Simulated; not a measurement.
# What r²SCAN and CCSD(T) cost for C3H7FN2Si

C3H7FN2Si (SMILES N[SiH]1NCC1=CF) has 14 atoms, and is taken here as neutral and with spin multiplicity 1. A run at the CCSD(T)/def2-SVP level (137 basis functions) finished in 19 s, on 4 threads of an Arm Neoverse V2. Every run below took under a minute.

Neighbour distances include: Si–N 1.72 to 1.74 Å, Si–C 1.89 Å, C–F 1.35 Å, C–N 1.47 Å. Single points, run with an electronic-structure code. Hardware for each run: 4 threads of an Arm Neoverse V2.
- MP2 (def2-TZVPP, 326 functions; 11 frozen orbitals): 6.3 s; energy −616.37125 hartree, correlation energy −1.26541 hartree
- CCSD(T) (def2-SVP, 137 functions; 11 frozen orbitals): 19 s; energy −615.70239 hartree, correlation energy −1.09242 hartree

No cost ratio is given, since the runs differ in settings.

Another geometry was used too. Neighbour distances include: Si–N 1.71 to 1.72 Å, Si–C 1.90 Å, C–F 1.36 Å, C–N 1.46 Å. Single point, computed with an electronic-structure code. Settings: def2-SVP (137 functions); no search from other starts. r²SCAN-D4 took 1.5 s on 4 threads of an Arm Neoverse V2. Result: energy −616.83473 hartree.

The CCSD(T)/def2-SVP run was launched with `dft run input.yaml --threads 4 --pin off --max-ram 7830MiB --events-out events.jsonl --progress --plain --runs-dir runs`.

Times are wall-clock times, each measured once on a shared host, where other jobs can slow it. The program was a development build of December 2026, and later builds may differ in speed. Unless noted, its times include a search for a lower state from other starts. Results belong to these settings; their convergence is not shown here.
